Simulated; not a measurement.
# What LDA and CCSD(T) cost for CH5AsSe

CH5AsSe (SMILES C[Se][AsH2]) has 8 atoms, and is taken here as neutral and with spin multiplicity 1. A run at the CCSD(T)/def2-TZVPP level (197 basis functions) took 55 s, on 4 threads of an Intel Xeon Platinum 8488C (Sapphire Rapids). Every run below took under a minute.

Neighbour distances: As–Se 2.37 Å, C–Se 1.95 Å, As–H 1.52 Å, C–H 1.09 Å. Single points, computed with an electronic-structure code. Each one ran with 4 threads of an Intel Xeon Platinum 8488C (Sapphire Rapids).

| Method | Basis | Energy (hartree) | Correlation energy (hartree) | HOMO–LUMO gap (eV) | Dipole (D) | Wall time | Notes |
| --- | --- | --- | --- | --- | --- | --- | --- |
| LDA | def2-TZVPP (197 functions) | −4671.45637 | – | 3.60 | – | 0.90 s |  |
| revPBE-D4 | def2-TZVPP (197 functions) | −4678.19919 | – | 3.77 | – | 1.6 s |  |
| B97M-V | def2-TZVPP (197 functions) | −4677.71727 | – | 4.35 | – | 4.7 s |  |
| r²SCAN-D4 | def2-TZVPP (197 functions) | −4678.52291 | – | 4.15 | 1.01 | 2.7 s | also forces |
| HSE06-D4 | def2-TZVPP (197 functions) | −4677.96850 | – | 4.92 | – | 2.6 s |  |
| PBE0-D4 | def2-TZVPP (197 functions) | −4677.96674 | – | 5.69 | – | 2.4 s |  |
| r²SCANh-D4 | def2-TZVPP (197 functions) | −4678.51264 | – | 4.87 | – | 3.1 s |  |
| PBE-QIDH | def2-TZVPP (197 functions) | −4677.31573 | – | – | – | 3.8 s | 19 frozen orbitals |
| MP2 | def2-QZVPP (385 functions) | −4676.26560 | −1.32429 | – | – | 15 s | 19 frozen orbitals |
| RPA@PBE | def2-TZVPP (197 functions) | −4675.95049 | −1.15571 | – | – | 3.2 s | 19 frozen orbitals |
| CCSD(T) | def2-TZVPP (197 functions) | −4675.62959 | −0.78314 | – | – | 55 s | 19 frozen orbitals |

With matching settings and hardware, PBE-QIDH/def2-TZVPP took about 2.4 times as long as revPBE-D4/def2-TZVPP, RPA@PBE/def2-TZVPP about 2.1 times and CCSD(T)/def2-TZVPP about 35 times. No ratio to revPBE-D4/def2-TZVPP is drawn for r²SCAN-D4/def2-TZVPP or MP2/def2-QZVPP, since the runs differ in settings.

The CCSD(T)/def2-TZVPP run was launched with `dft run in.yaml --threads 4 --pin off --events-out ev --progress --plain --max-ram 10444MiB`.

Times are wall-clock times, each measured once on a host shared with other jobs, which makes it rough. The program was a development build of December 2026, and later builds may differ in speed. Unless noted, its times include a search for a lower state from other starts. Results belong to these settings; their convergence is not shown here.
